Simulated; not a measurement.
# The cost of calculations on SnSi2H3O

SnSi2H3O (SMILES [SiH]O[SiH][SnH]) has 7 atoms, and is taken here as neutral and with spin multiplicity 2. A run at the r²SCAN-D4/def2-SVP level (91 basis functions) finished in 6.3 s, on 2 threads of an Intel Xeon Platinum 8259CL (Cascade Lake). Every run below took under ten seconds.

Neighbour distances: Sn–Si 2.48 Å, Si–O 1.62 to 1.67 Å, Sn–H 1.85 Å, Si–H 1.47 to 1.49 Å. Single points, computed with an electronic-structure code. Settings: unrestricted. Each one ran with 2 threads of an Intel Xeon Platinum 8259CL (Cascade Lake).
- r²SCAN-D4 (def2-SVP, 91 functions; no search from other starts; core potential): 6.3 s; energy −870.00187 hartree
- HF (STO-3G, 53 functions): 7.5 s; energy −6609.95858 hartree

No ratio is drawn from the two times, since the runs differ in settings.

The r²SCAN-D4/def2-SVP run was launched with `dft run input.yaml --threads 2 --pin off --max-ram 4350MiB --events-out events.jsonl --progress --plain --runs-dir runs`.

Each time is the wall time of a single run on a host shared with other jobs, which makes it rough. The times of the program are those of a development build of December 2026. Unless noted, its times include a search for a lower state from other starts. The results hold for the settings shown, and need not be converged.
